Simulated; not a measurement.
# What wPBEh and B2GP-PLYP cost for CH9N3OZr

CH9N3OZr has 15 atoms, and is taken here with a charge of +1 and with spin multiplicity 2. A run at the B2GP-PLYP/def2-TZVPP level (337 basis functions) finished in 4.8 min, on 4 threads of an Arm Neoverse V2. Every run below took under ten minutes.

Neighbour distances include: Zr–O 1.93 Å, Zr–N 2.05 Å, C–O 1.39 Å, N–H 1.01 Å. Single points with forces, computed with an electronic-structure code. Settings: core potential. Each one ran with 4 threads of an Arm Neoverse V2.
- wPBEh (def2-TZVPP, 337 functions; unrestricted): 47 s; energy −329.73941 hartree
- HF (def2-mTZVPP, 193 functions; restricted open-shell): 24 s; energy −327.82681 hartree
- B2GP-PLYP (def2-TZVPP, 337 functions; 5 frozen orbitals; unrestricted): 4.8 min; energy −329.66250 hartree

No ratio to wPBEh/def2-TZVPP is drawn for B2GP-PLYP/def2-TZVPP, since the runs differ in settings.

The B2GP-PLYP/def2-TZVPP run was launched with `dft run in.yaml --threads 4 --pin off --events-out ev --progress --plain --max-ram 11315MiB`.

Each time is the wall time of a single run on a shared host, where other jobs can slow it. The program was a development build of December 2026, and later builds may differ in speed. Unless noted, its times include a search for a lower state from other starts. The results hold for the settings shown, and need not be converged.
